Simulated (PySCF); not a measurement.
How long does PBE0 take for C5H12N2?

C5H12N2 (SMILES CCNN=C(C)C) has 19 atoms, and is taken here as neutral and with spin multiplicity 1. An NMR calculation at the PBE0/6-31G-J level (132 basis functions) finished in 18 s in PySCF, on 1 thread of an AMD EPYC 7R13 (Zen 3).

Neighbour distances include: N–N 1.35 Å, C–N 1.27 to 1.44 Å, C–C 1.50 to 1.53 Å, N–H 1.02 Å. NMR calculations, run with PySCF 2.14.0 (with in-house routines). Settings: density fitting. Each run used 1 thread of an AMD EPYC 7R13 (Zen 3).

Method  Basis                    Mean C shielding (ppm)  Mean H shielding (ppm)  HOMO–LUMO gap (eV)  Wall time  Notes
KT3     IGLO-II (226 functions)  143.1                   30.18                   4.61                41 s       also field gradients and a triplet excitation
PBE0    6-31G-J (132 functions)  144.0                   30.84                   6.79                18 s

No ratio is drawn from the two times, since the runs differ in settings.

Each time is the wall time of a single run on a host shared with other jobs, which makes it rough. Results belong to these settings; their convergence is not shown here.
